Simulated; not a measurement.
# What PBE and CCSDT(Q) cost for GaNH

GaNH has 3 atoms, and is taken here as neutral and with spin multiplicity 2. A run at the CCSDT(Q)/cc-pVDZ level (46 basis functions) took 40 s, on 1 thread of an Arm Neoverse V2. Every run below took under a minute.

Neighbour distances: Ga–N 1.99 Å, Ga–H 1.62 Å. Single points, run with an electronic-structure code. Hardware for each run: 1 thread of an Arm Neoverse V2.

| Method | Basis | Energy (hartree) | Correlation energy (hartree) | Wall time | Notes |
| --- | --- | --- | --- | --- | --- |
| PBE | cc-pVDZ (46 functions) | −1979.65538 | – | 8.5 s | unrestricted |
| B97M-V | cc-pVDZ (46 functions) | −1979.62951 | – | 31 s | unrestricted |
| r²SCAN | cc-pVDZ (46 functions) | −1979.97090 | – | 24 s | unrestricted |
| HF | cc-pVDZ (46 functions) | −1978.14772 | – | 3.6 s | unrestricted |
| B3LYP | cc-pVDZ (46 functions) | −1980.06438 | – | 9.5 s | unrestricted |
| PBE0 | cc-pVDZ (46 functions) | −1979.69451 | – | 9.0 s | unrestricted |
| ωB97M-V | cc-pVDZ (46 functions) | −1979.88468 | – | 23 s | unrestricted |
| B2PLYP | cc-pVDZ (46 functions) | −1979.54084 | – | 11 s | 15 frozen orbitals; unrestricted |
| MP2 | aug-cc-pVDZ (68 functions) | −1978.30754 | −0.15172 | 13 s | 15 frozen orbitals; unrestricted; also forces |
| RPA@PBE | cc-pVDZ (46 functions) | −1978.41869 | −0.33371 | 11 s | 15 frozen orbitals; unrestricted |
| FIC-NEVPT4(SD)(7,5) | cc-pVDZ (46 functions) | −1978.32367 | – | 9.5 s | frozen core; restricted open-shell |
| CCSD(T) | cc-pVDZ (46 functions) | −1978.32840 | −0.18068 | 19 s | 15 frozen orbitals; unrestricted |
| CCSDT(Q) | cc-pVDZ (46 functions) | −1978.33239 | −0.18466 | 40 s | 15 frozen orbitals; unrestricted |

No ratio to PBE/cc-pVDZ is drawn for the higher levels, because of different settings or searches for a lower state. ⟨S²⟩ of the unrestricted determinant reaches 1.72, against 0.75 for a pure spin state. CCSDT(Q)/cc-pVDZ lies 3.99 millihartree below CCSD(T)/cc-pVDZ. The T1 diagnostic reaches 0.072, so coupled cluster is less dependable here than usual.

The CCSDT(Q)/cc-pVDZ run was launched with `dft run in.yaml --threads 1 --pin off --events-out ev --progress --plain --max-ram 2393MiB`.

Each time is the wall time of a single run on a shared host, where other jobs can slow it. The times of the program are those of a development build of December 2026. Unless noted, its times include a search for a lower state from other starts. The results hold for the settings shown, and need not be converged.
